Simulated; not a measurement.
# What r²SCAN and CCSD(T) cost for C5H6BrFSi

C5H6BrFSi (SMILES C=C=C=CC[SiH](F)Br) has 14 atoms, and is taken here as neutral and with spin multiplicity 1. A run at the CCSD(T)/def2-SVP level (164 basis functions) took 77 s, on 4 threads of an Arm Neoverse V1. Every run below took under five minutes.

Neighbour distances include: Si–Br 2.22 Å, Si–F 1.62 Å, Si–C 1.87 Å, C–C 1.27 to 1.50 Å. Single points, run with an electronic-structure code. Each run used 4 threads of an Arm Neoverse V1.
- MP2 (def2-TZVPP, 360 functions; 20 frozen orbitals): 17 s; energy −3155.20487 hartree, correlation energy −1.42694 hartree
- CCSD(T) (def2-SVP, 164 functions; 20 frozen orbitals): 77 s; energy −3154.26333 hartree, correlation energy −1.25227 hartree

No cost ratio is given, since the runs differ in settings.

Another geometry was used too. Neighbour distances include: Si–Br 2.20 Å, Si–F 1.61 Å, Si–C 1.90 Å, C–C 1.26 to 1.50 Å. Single point, run with an electronic-structure code. Settings: def2-SVP (164 functions); no search from other starts. r²SCAN-D4 took 2.6 s on 4 threads of an Arm Neoverse V1. Result: energy −3156.83939 hartree.

The CCSD(T)/def2-SVP run was launched with `dft run input.yaml --threads 4 --pin off --max-ram 7830MiB --events-out events.jsonl --progress --plain --runs-dir runs`.

Each time is the wall time of a single run on a shared host, where other jobs can slow it. The program was a development build of December 2026, and later builds may differ in speed. Unless noted, its times include a search for a lower state from other starts. The results hold for the settings shown, and need not be converged.
